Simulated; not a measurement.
# How long does HSE06 take for Lu2La4O9?

The system is a crystal of composition Lu2La4O9. A run at the HSE06 level (15 atoms, 4×4×2 k mesh) finished in 4.2 min, on one NVIDIA H100 GPU and 2 threads of an AMD EPYC 7R13 (Zen 3). Every run below took under five minutes.

Cell: 15 atoms, space group C2/m, edges of 7.109, 7.109 and 8.943 Å, angles of 103°, 103° and 31.3°, 15.24 Å³ per atom. Single points with forces, stress and bands on a path, computed with an electronic-structure code. Settings: no spin polarisation. Each run used one NVIDIA H100 GPU and 2 threads of an AMD EPYC 7R13 (Zen 3).

| Method | Basis | k mesh | Gap (eV) | Pressure (GPa) | Largest force (eV/Å) | Wall time |
| --- | --- | --- | --- | --- | --- | --- |
| PBE | PAW, 420 eV | 8×8×4 | 3.96 | 2.1 | 0.151 | 31 s |
| r²SCAN | PAW, 500 eV | 8×8×4 | 4.38 | 0.0 | 0.004 | 20 s |
| HSE06 | PAW, 420 eV | 4×4×2 | 5.49 | −0.5 | 0.195 | 4.2 min |
| PBE0 | PAW, 420 eV | 4×4×2 | 6.24 | −0.4 | 0.181 | 2.6 min |

No ratio to PBE is drawn for r²SCAN, HSE06 or PBE0, since the runs differ in settings.

Starting cell: 15 atoms, space group C2/m, edges of 7.135, 7.135 and 9.041 Å, angles of 104.1°, 104.1° and 31.6°, 15.57 Å³ per atom. Relaxation of cell and atoms, computed with an electronic-structure code. Settings: plane waves to 500 eV with PAW; a 6×6×4 k mesh; no spin polarisation. r²SCAN took 79 s on one NVIDIA H100 GPU and 2 threads of an AMD EPYC 7R13 (Zen 3). Result: relaxed volume 15.24 Å³/atom, gap 4.37 eV.

Each time is the wall time of a single run on a host shared with other jobs, which makes it rough. Other jobs may have used the GPU too. The times of the program are those of a development build of December 2026. Gaps are read on the k mesh, which can miss the band edges. The results hold for the settings shown, and need not be converged.
